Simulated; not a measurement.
What HF and r²SCAN cost for SnSi2NH6F

SnSi2NH6F (SMILES [F][Sn][SiH2]N[SiH3]) has 11 atoms, and is taken here as neutral and with spin multiplicity 1. A run at the r²SCAN-D4/def2-SVP level (120 basis functions) needed 3.0 s, on 2 threads of an Arm Neoverse V1. Every run below took under ten seconds.

Neighbour distances include: Sn–Si 2.65 Å, Sn–F 2.06 Å, Si–N 1.71 to 1.78 Å, Si–H 1.46 to 1.50 Å. Single points, computed with an electronic-structure code. Hardware for each run: 2 threads of an Arm Neoverse V1.

Method     Basis                     Energy (hartree)  HOMO–LUMO gap (eV)  Wall time  Notes
r²SCAN-D4  def2-SVP (120 functions)  −951.18570        2.06                3.0 s      no search from other starts; core potential
HF         STO-3G (61 functions)     −6689.76766       –                   0.68 s

No ratio is drawn from the two times, since the runs differ in settings.

The r²SCAN-D4/def2-SVP run was launched with:
    dft run input.yaml --threads 2 --pin off --max-ram 5220MiB --events-out events.jsonl --progress --plain --runs-dir runs

Times are wall-clock times, each measured once on a host shared with other jobs, which makes it rough. The program was a development build of December 2026, and later builds may differ in speed. Unless noted, its times include a search for a lower state from other starts. The results hold for the settings shown, and need not be converged.
